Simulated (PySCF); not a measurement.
# B3GeN3H8O: results and run times by method

B3GeN3H8O (SMILES [GeH3][O]B1NBNBN1) has 16 atoms, and is taken here as neutral and with spin multiplicity 1. An NMR calculation at the PBE0/pcSseg-1 level (200 basis functions) finished in 35 s in PySCF, on 1 thread of an Arm Neoverse V1.

Neighbour distances include: Ge–O 1.71 Å, B–O 1.36 Å, B–N 1.41 to 1.43 Å, Ge–H 1.50 to 1.51 Å. NMR calculations, computed with PySCF 2.14.0 (with in-house routines). Settings: density fitting. Each run used 1 thread of an Arm Neoverse V1.
- BP86 (ANO-RCC-VDZP, 165 functions): 2.2 min; mean H shielding 26.66 ppm, HOMO–LUMO gap 5.71 eV
- PBE0 (pcSseg-1, 200 functions; also field gradients): 35 s; mean H shielding 26.73 ppm, HOMO–LUMO gap 8.08 eV

No ratio is drawn from the two times, since the runs differ in settings.

Times are wall-clock times, each measured once on a host shared with other jobs, which makes it rough. The results hold for the settings shown, and need not be converged.
